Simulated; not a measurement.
# Li5H4 at 3 levels of theory: results, times and hardware

Li5H4 has 9 atoms, and is taken here with a charge of +1 and with spin multiplicity 3, which need not be its ground state. A run at the PBE0-D4/def2-TZVP level (94 basis functions) needed 1.5 s, on 4 threads of an Arm Neoverse V1. Every run below took under ten seconds.

Neighbour distances: Li–Li 2.48 Å, Li–H 1.75 to 1.89 Å. Single points, run with an electronic-structure code. Settings: def2-TZVP (94 functions); unrestricted; no search from other starts. Hardware for each run: 4 threads of an Arm Neoverse V1.

| Method | Energy (hartree) | Wall time | Notes |
| --- | --- | --- | --- |
| PBE-D4 | −39.61530 | 1.2 s | started from an earlier run |
| r²SCAN-D4 | −39.71060 | 2.5 s | started from an earlier run |
| PBE0-D4 | −39.62906 | 1.5 s |  |

No ratio to PBE-D4 is drawn for r²SCAN-D4 or PBE0-D4, because of different settings or a start from an earlier run.

The PBE0-D4 run was launched with `dft run in.yaml --threads 4 --pin off --events-out ev --progress --plain --max-ram 3916MiB`.

Times are wall-clock times, each measured once on a host shared with other jobs, which makes it rough. The program was a development build of December 2026, and later builds may differ in speed. Results belong to these settings; their convergence is not shown here.
